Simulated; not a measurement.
# CH3BFNO at 11 levels of theory: results, times and hardware

CH3BFNO has 8 atoms, and is taken here as neutral and with spin multiplicity 1. A run at the CCSD(T)/def2-TZVPP level (197 basis functions) took 94 s, on 2 threads of an Intel Xeon Platinum 8259CL (Cascade Lake).

Neighbour distances include: C–F 1.35 Å, C–O 1.41 Å, C–N 1.43 Å, B–O 1.40 Å. Single points, run with an electronic-structure code. Each one ran with 2 threads of an Intel Xeon Platinum 8259CL (Cascade Lake).

| Method | Basis | Energy (hartree) | Correlation energy (hartree) | HOMO–LUMO gap (eV) | Dipole (D) | Wall time | Notes |
| --- | --- | --- | --- | --- | --- | --- | --- |
| LDA | def2-TZVPP (197 functions) | −292.50964 | – | 6.03 | – | 2.1 s |  |
| revPBE-D4 | def2-TZVPP (197 functions) | −294.67288 | – | 6.10 | – | 3.2 s |  |
| B97M-V | def2-TZVPP (197 functions) | −294.69315 | – | 6.78 | – | 11 s |  |
| r²SCAN-D4 | def2-TZVPP (197 functions) | −294.60512 | – | 6.80 | 2.79 | 6.5 s | also forces |
| BHLYP-D4 | def2-TZVPP (197 functions) | −294.61540 | – | 10.79 | – | 4.0 s |  |
| HSE06-D4 | def2-TZVPP (197 functions) | −294.42378 | – | 7.74 | – | 4.4 s |  |
| PBE0-D4 | def2-TZVPP (197 functions) | −294.43775 | – | 8.52 | – | 3.9 s |  |
| B2PLYP | def2-TZVPP (197 functions) | −294.54943 | – | – | – | 7.5 s | 5 frozen orbitals |
| MP2 | def2-mTZVP (109 functions) | −293.96843 | −0.76604 | – | – | 2.9 s | 5 frozen orbitals; also forces |
| RPA@PBE | def2-TZVPP (197 functions) | −294.62201 | −1.45665 | – | – | 5.5 s | 5 frozen orbitals |
| CCSD(T) | def2-TZVPP (197 functions) | −294.21596 | −0.99219 | – | – | 94 s | 5 frozen orbitals |

With matching settings and hardware, B2PLYP/def2-TZVPP took about 3.6 times as long as LDA/def2-TZVPP, RPA@PBE/def2-TZVPP about 2.6 times and CCSD(T)/def2-TZVPP about 45 times. No ratio to LDA/def2-TZVPP is drawn for r²SCAN-D4/def2-TZVPP or MP2/def2-mTZVP, since the runs differ in settings.

The CCSD(T)/def2-TZVPP run was launched with `dft run in.yaml --threads 2 --pin off --events-out ev --progress --plain --max-ram 4352MiB`.

Times are wall-clock times, each measured once on a host shared with other jobs, which makes it rough. The program was a development build of December 2026, and later builds may differ in speed. Unless noted, its times include a search for a lower state from other starts. The results hold for the settings shown, and need not be converged.
